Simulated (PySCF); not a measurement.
# The cost of calculations on C5H12P

C5H12P (SMILES CCC(C)(C)[PH-]) has 18 atoms, and is taken here with a charge of −1 and with spin multiplicity 1. An NMR calculation at the PBE0/pcSseg-1 level (169 basis functions) took 34 s in PySCF, on 1 thread of an Arm Neoverse N1. Every run below took under a minute.

Neighbour distances: C–P 1.92 Å, C–C 1.52 to 1.54 Å, P–H 1.45 Å, C–H 1.10 to 1.11 Å. NMR calculations, run with PySCF 2.14.0 (with in-house routines). Settings: pcSseg-1 (169 functions); density fitting. Each one ran with 1 thread of an Arm Neoverse N1.
- PBE0 (continuum solvent, chloroform): 34 s; mean C shielding 150.5 ppm, mean H shielding 30.15 ppm, HOMO–LUMO gap 5.05 eV
- ωB97X-D: 43 s; mean C shielding 150.0 ppm, mean H shielding 30.32 ppm, HOMO–LUMO gap 7.60 eV

No ratio is drawn from the two times, since the runs differ in settings.

Times are wall-clock times, each measured once on a host shared with other jobs, which makes it rough. Results belong to these settings; their convergence is not shown here.
